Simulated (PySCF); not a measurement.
# How long does PBE0 take for C8H15PS?

C8H15PS (SMILES C1CC(P2CCSCC2)C1) has 25 atoms, and is taken here as neutral and with spin multiplicity 1. An NMR calculation at the PBE0/pcSseg-1 level (259 basis functions) needed 76 s in PySCF, on 1 thread of an Arm Neoverse V2.

Neighbour distances: C–S 1.82 Å, C–P 1.85 to 1.86 Å, C–C 1.52 to 1.55 Å, C–H 1.10 Å. NMR calculations, run with PySCF 2.14.0 (with in-house routines). Settings: pcSseg-1 (259 functions); density fitting. Each one ran with 1 thread of an Arm Neoverse V2.

| Method | Mean C shielding (ppm) | Mean H shielding (ppm) | HOMO–LUMO gap (eV) | Wall time | Notes |
| --- | --- | --- | --- | --- | --- |
| PBE0 | 154.9 | 29.19 | 7.41 | 76 s | continuum solvent, dichloromethane |
| ωB97X-D | 155.6 | 29.48 | 10.83 | 1.7 min |  |

No cost ratio is given, since the runs differ in settings.

Times are wall-clock times, each measured once on a host shared with other jobs, which makes it rough. Results belong to these settings; their convergence is not shown here.
